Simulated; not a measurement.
# How long does CCSD(T) take for CH5LiN?

CH5LiN (SMILES CN.[Li+]) has 8 atoms, and is taken here with a charge of +1 and with spin multiplicity 1. A run at the CCSD(T)/def2-TZVPPD level (181 basis functions) took 28 s, on 2 threads of an Arm Neoverse V2.

Neighbour distances: C–N 1.48 Å, N–H 1.02 Å, C–H 1.09 Å. No bond of normal length joins Li and CH5N, which come within 2.90 Å. Single points, computed with an electronic-structure code. Settings: def2-TZVPPD (181 functions). Each run used 2 threads of an Arm Neoverse V2.

| Method | Energy (hartree) | Correlation energy (hartree) | HOMO–LUMO gap (eV) | Wall time | Notes |
| --- | --- | --- | --- | --- | --- |
| PBE-D4 | −103.06984 | – | – | 1.5 s |  |
| r²SCAN-D4 | −103.15747 | – | – | 3.0 s |  |
| B3LYP-D4 | −103.23824 | – | – | 2.4 s |  |
| PBE0-D4 | −103.08640 | – | 6.28 | 2.0 s |  |
| ωB97M-V | −103.15769 | – | – | 8.0 s |  |
| CCSD(T) | −103.01254 | −0.48032 | – | 28 s | 2 frozen orbitals |

On like hardware and at like settings, r²SCAN-D4 took about 2.0 times as long as PBE-D4, ωB97M-V about 5.3 times and CCSD(T) about 18 times.

The CCSD(T) run was launched with `dft run in.yaml --threads 2 --pin off --events-out ev --progress --plain --max-ram 5222MiB`.

Each time is the wall time of a single run on a shared host, where other jobs can slow it. The times of the program are those of a development build of December 2026. Unless noted, its times include a search for a lower state from other starts. Results belong to these settings; their convergence is not shown here.
